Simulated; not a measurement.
# C4H9FOSi2 at 2 levels of theory: results, times and hardware

C4H9FOSi2 (SMILES CC#C[SiH](F)[SiH2]OC) has 17 atoms, and is taken here as neutral and with spin multiplicity 1. A run at the r²SCAN-D4/def2-SVP level (165 basis functions) took 3.3 s, on 2 threads of an Intel Xeon at 2.7 GHz.

Neighbour distances include: Si–Si 2.28 Å, Si–F 1.63 Å, Si–O 1.63 Å, Si–C 1.85 Å. Single points, run with an electronic-structure code. Each one ran with 2 threads of an Intel Xeon at 2.7 GHz.
- r²SCAN-D4 (def2-SVP, 165 functions; no search from other starts): 3.3 s; energy −911.24807 hartree
- HF (STO-3G, 57 functions): 0.70 s; energy −897.93377 hartree

No cost ratio is given, since the runs differ in settings.

The r²SCAN-D4/def2-SVP run was launched with `dft run input.yaml --threads 2 --pin off --max-ram 5220MiB --events-out events.jsonl --progress --plain --runs-dir runs`.

Each time is the wall time of a single run on a host shared with other jobs, which makes it rough. The program was a development build of December 2026, and later builds may differ in speed. Unless noted, its times include a search for a lower state from other starts. The results hold for the settings shown, and need not be converged.
